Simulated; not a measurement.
# Timings for LiSi2NH6: B3LYP and PBE0

LiSi2NH6 (SMILES [Li][SiH2][SiH2]N) has 10 atoms, and is taken here as neutral and with spin multiplicity 1. A geometry optimisation at the PBE0-D4/def2-SVP level (89 basis functions) needed 56 s, on 1 thread of an Arm Neoverse V1. Every run below took under a minute.

Neighbour distances at the start include: Si–Si 2.37 Å, Si–N 1.78 Å, Li–Si 2.46 Å, Si–H 1.51 to 1.53 Å. Geometry optimisation, computed with an electronic-structure code. Settings: def2-SVP (89 functions). PBE0-D4 took 56 s on 1 thread of an Arm Neoverse V1. Result: energy −644.31330 hartree, dipole 8.14 D.

Neighbour distances at the start include: Si–Si 2.30 Å, Si–N 1.74 Å, Li–Si 2.47 Å, Si–H 1.47 to 1.50 Å. Geometry optimisation, run with an electronic-structure code. Settings: def2-SVP (89 functions); unrestricted. B3LYP-D4 took 33 s on 2 threads of an Intel Xeon Platinum 8488C (Sapphire Rapids). Result: energy −644.69829 hartree, dipole 8.00 D.

The PBE0-D4 run was launched with `dft run input.yaml --threads 1 --pin off --max-ram 2560MiB --backend cpu --events-out ev --progress --plain --runs-dir out`.

Each time is the wall time of a single run on a host shared with other jobs, which makes it rough. The program was a development build of December 2026, and later builds may differ in speed. Unless noted, its times include a search for a lower state from other starts. The results hold for the settings shown, and need not be converged.
